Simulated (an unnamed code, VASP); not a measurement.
# The cost of calculations on LiMg3

The system is a crystal of composition LiMg3.

Cell: 4 atoms, space group I4/mmm, edges of 5.323 Å, angles of 129.4°, 129.4° and 74.3°, 21.92 Å³ per atom. Single points with forces and stress, computed with the unnamed code. Settings: plane waves to 420 eV with PAW; no spin polarisation.

| Method | k mesh | Gap (eV) | Pressure (GPa) | Wall time | Hardware | Notes |
| --- | --- | --- | --- | --- | --- | --- |
| PBE | 8×8×8 | none | 0.1 | 2.9 s | 2 threads, Arm Neoverse V1 |  |
| PBEsol | 12×12×12 | none | −0.5 | 81 s | 1 thread, Arm Neoverse V2 | also analysis of states |

No ratio is drawn from the two times, since the runs differ in hardware and settings.

Another cell: 4 atoms, space group I4/mmm, edges of 5.328 Å, angles of 131.5°, 131.5° and 71°, 20.77 Å³ per atom. Single point with forces and stress, run with VASP 6.6.1. Settings: plane waves to 520 eV with PAW (Li_sv, Mg); a 14×14×14 k mesh; no spin polarisation; r²SCAN. Result: no gap.

r²SCAN includes a first step with PBE.

Each step of the r²SCAN run was launched with `mpirun -np 1 vasp_std > vasp.out`.

Times are wall-clock times, each measured once on a shared host, where other jobs can slow it. The times of the unnamed code are those of a development build of December 2026. The results hold for the settings shown, and need not be converged.
